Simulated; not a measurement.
# Si3H2F2 at 2 levels of theory: results, times and hardware

Si3H2F2 has 7 atoms, and is taken here as neutral and with spin multiplicity 1. A run at the r²SCAN-D4/def2-SVP level (92 basis functions) took 3.9 s, on 1 thread of an Arm Neoverse V2.

Neighbour distances: Si–Si 2.30 to 2.31 Å, Si–F 1.66 to 1.67 Å, Si–H 1.49 to 1.51 Å. Single points, computed with an electronic-structure code. Each one ran with 1 thread of an Arm Neoverse V2.

| Method | Basis | Energy (hartree) | HOMO–LUMO gap (eV) | Wall time | Notes |
| --- | --- | --- | --- | --- | --- |
| r²SCAN-D4 | def2-SVP (92 functions) | −1068.72907 | 0.85 | 3.9 s | no search from other starts |
| HF | STO-3G (39 functions) | −1053.94965 | – | 0.30 s |  |

No cost ratio is given, since the runs differ in settings.

The r²SCAN-D4/def2-SVP run was launched with `dft run input.yaml --threads 1 --pin off --max-ram 2610MiB --events-out events.jsonl --progress --plain --runs-dir runs`.

Each time is the wall time of a single run on a host shared with other jobs, which makes it rough. The program was a development build of December 2026, and later builds may differ in speed. Unless noted, its times include a search for a lower state from other starts. Results belong to these settings; their convergence is not shown here.
